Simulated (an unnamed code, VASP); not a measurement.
# Mg32HS32 at 2 levels of theory: results, times and hardware

The system is a supercell of composition Mg32HS32 with a charge of −1 per cell. A run at the HSE06 level (65 atoms, 1×1×1 shifted k mesh) took 18 min in VASP, with 1 MPI rank on an AMD EPYC 9R45 (Zen 5).

Cell: 65 atoms, edges of 10.364 Å, angles of 90°, 17.13 Å³ per atom. Single points with forces and stress, computed with VASP 6.6.1. Settings: plane waves to 400 eV with PAW (H, Mg, S); a 1×1×1 shifted k mesh; no spin polarisation; symmetry off. Hardware for each run: 1 MPI rank on an AMD EPYC 9R45 (Zen 5).

| Method | Largest force (eV/Å) | Wall time | Notes |
| --- | --- | --- | --- |
| PBEsol | 0.023 | 4.1 min |  |
| HSE06 | 0.070 | 18 min | PRECFOCK = Fast |

With matching settings and hardware, HSE06 took about 4.4 times as long as PBEsol. The time of HSE06 includes a first step with PBE, which took 3.5 min.

The cell is the same as above. Single point with forces, populations and analysis of states, computed with the unnamed code. Settings: plane waves to 420 eV with PAW; a 1×1×1 shifted k mesh; no spin polarisation; symmetry off. HSE06 result: gap 3.16 eV, largest force 0.067 eV/Å.

Each step of the HSE06 (VASP) run was launched with `mpirun -np 1 vasp_std > vasp.out`.

Times are wall-clock times, each measured once on a host shared with other jobs, which makes it rough. Gaps lie between the cell's highest filled and lowest empty level on the k mesh. Results belong to these settings; their convergence is not shown here.
